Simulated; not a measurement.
# ScTaN2: results and run times by method

The system is a crystal of composition ScTaN2. A run at the r²SCAN level (4 atoms, 12×12×12 k mesh) needed 17 s, on 1 thread of an Arm Neoverse V2. Every run below took under a minute.

Cell: 4 atoms, space group R-3m, edges of 5.478 Å, angles of 33.2°, 10.95 Å³ per atom. Single points with forces and stress, computed with an electronic-structure code. Settings: a 12×12×12 k mesh; no spin polarisation. Hardware for each run: 1 thread of an Arm Neoverse V2.

| Method | Basis | Gap (eV) | Pressure (GPa) | Largest force (eV/Å) | Wall time | Notes |
| --- | --- | --- | --- | --- | --- | --- |
| PBE | PAW, 420 eV | none | 0.0 | 0.006 | 50 s | also bands on a path, DOS, Bader charges, populations and fields on a grid |
| r²SCAN | PAW, 500 eV | none | −3.3 | 0.051 | 17 s |  |

No cost ratio is given, since the runs differ in settings.

The r²SCAN run was launched with `dft run input.yaml --threads 1 --pin off --max-ram 2560MiB --backend cpu --events-out ev --progress --plain --runs-dir out`.

Each time is the wall time of a single run on a shared host, where other jobs can slow it. The program was a development build of December 2026, and later builds may differ in speed. Results belong to these settings; their convergence is not shown here.
